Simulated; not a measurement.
# Timings for AlSiAsH4: HF and r²SCAN

AlSiAsH4 (SMILES [AlH2][Si][AsH2]) has 7 atoms, and is taken here as neutral and with spin multiplicity 3, which need not be its ground state. A run at the r²SCAN-D4/def2-SVP level (88 basis functions) took 11 s, on 1 thread of an AMD EPYC (Zen 3).

Neighbour distances: Si–As 2.41 Å, Al–Si 2.40 Å, As–H 1.51 Å, Al–H 1.58 Å. Single points, run with an electronic-structure code. Settings: unrestricted. Each run used 1 thread of an AMD EPYC (Zen 3).
- r²SCAN-D4 (def2-SVP, 88 functions; no search from other starts): 11 s; energy −2769.61067 hartree
- HF (STO-3G, 40 functions): 1.2 s; energy −2736.14356 hartree

No cost ratio is given, since the runs differ in settings.

The r²SCAN-D4/def2-SVP run was launched with `dft run input.yaml --threads 1 --pin off --max-ram 2610MiB --events-out events.jsonl --progress --plain --runs-dir runs`.

Times are wall-clock times, each measured once on a shared host, where other jobs can slow it. The program was a development build of December 2026, and later builds may differ in speed. Unless noted, its times include a search for a lower state from other starts. The results hold for the settings shown, and need not be converged.
